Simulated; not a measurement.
# Ga2SbAs: results and run times by method

The system is a crystal of composition Ga2SbAs. A run at the HSE06 level (8 atoms, 4×4×2 k mesh) took 2.6 min, on 4 threads of an Arm Neoverse V2. Every run below took under five minutes.

Cell: 8 atoms, space group P-4m2, edges of 4.181, 4.181 and 11.758 Å, angles of 90°, 25.70 Å³ per atom. Single points with forces, stress and bands on a path, computed with an electronic-structure code. Settings: no spin polarisation. Each run used 4 threads of an Arm Neoverse V2.

| Method | Basis | k mesh | Gap (eV) | Pressure (GPa) | Largest force (eV/Å) | Wall time | Notes |
| --- | --- | --- | --- | --- | --- | --- | --- |
| PBE | PAW, 420 eV | 6×6×2 | none | 2.4 | 0.031 | 23 s |  |
| r²SCAN | PAW, 500 eV | 6×6×2 | 0.42 | 0.0 | 0.004 | 16 s | also fields on a grid |
| HSE06 | PAW, 420 eV | 4×4×2 | 0.81 | 0.4 | 0.017 | 2.6 min |  |

No ratio to PBE is drawn for r²SCAN or HSE06, since the runs differ in settings.

Starting cell: 8 atoms, space group P-4m2, edges of 4.239, 4.239 and 11.934 Å, angles of 90°, 26.80 Å³ per atom. Relaxation of cell and atoms, computed with an electronic-structure code. Settings: plane waves to 500 eV with PAW; a 6×6×2 k mesh; no spin polarisation. r²SCAN took 49 s on 4 threads of an Arm Neoverse V2. Result: relaxed volume 25.70 Å³/atom, gap 0.42 eV.

The HSE06 run was launched with `dft run input.yaml --threads 4 --pin off --max-ram 6451MiB --backend cpu --events-out ev --progress --plain --runs-dir out`.

Times are wall-clock times, each measured once on a host shared with other jobs, which makes it rough. The program was a development build of December 2026, and later builds may differ in speed. Gaps are read on the k mesh, which can miss the band edges. The results hold for the settings shown, and need not be converged.
